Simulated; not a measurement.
AlSi2H5F2: results and run times by method

AlSi2H5F2 (SMILES F[SiH2][AlH-]([F])[SiH2+]) has 10 atoms, and is taken here as neutral and with spin multiplicity 1. A run at the r²SCAN-D4/def2-SVP level (107 basis functions) took 1.5 s, on 1 thread of an AMD EPYC 9R45 (Zen 5).

Neighbour distances include: Al–Si 2.45 to 2.51 Å, Si–F 1.78 Å, Al–F 1.66 Å, Si–H 1.47 to 1.48 Å. Single points, run with an electronic-structure code. Hardware for each run: 1 thread of an AMD EPYC 9R45 (Zen 5).

Method     Basis                     Energy (hartree)  HOMO–LUMO gap (eV)  Wall time  Notes
r²SCAN-D4  def2-SVP (107 functions)  −1023.57907       2.84                1.5 s      no search from other starts
HF         STO-3G (42 functions)     −1009.21490       –                   0.16 s

No cost ratio is given, since the runs differ in settings.

The r²SCAN-D4/def2-SVP run was launched with:
    dft run input.yaml --threads 1 --pin off --max-ram 2610MiB --events-out events.jsonl --progress --plain --runs-dir runs

Each time is the wall time of a single run on a host shared with other jobs, which makes it rough. The times of the program are those of a development build of December 2026. Unless noted, its times include a search for a lower state from other starts. Results belong to these settings; their convergence is not shown here.
